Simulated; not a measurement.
# C5H7ClS: results and run times by method

C5H7ClS (SMILES CC(=S)C=C(C)Cl) has 14 atoms, and is taken here as neutral and with spin multiplicity 1. A run at the r²SCAN-D4/def2-SVP level (141 basis functions) took 1.8 s, on 4 threads of an Arm Neoverse V1.

Neighbour distances: C–Cl 1.73 Å, C–S 1.65 Å, C–C 1.35 to 1.49 Å, C–H 1.08 to 1.09 Å. Single points, computed with an electronic-structure code. Each run used 4 threads of an Arm Neoverse V1.

| Method | Basis | Energy (hartree) | Wall time | Notes |
| --- | --- | --- | --- | --- |
| r²SCAN-D4 | def2-SVP (141 functions) | −1052.52206 | 1.8 s | no search from other starts |
| HF | STO-3G (50 functions) | −1038.77749 | 0.22 s |  |

No ratio is drawn from the two times, since the runs differ in settings.

The r²SCAN-D4/def2-SVP run was launched with `dft run input.yaml --threads 4 --pin off --max-ram 7830MiB --events-out events.jsonl --progress --plain --runs-dir runs`.

Times are wall-clock times, each measured once on a shared host, where other jobs can slow it. The times of the program are those of a development build of December 2026. Unless noted, its times include a search for a lower state from other starts. Results belong to these settings; their convergence is not shown here.
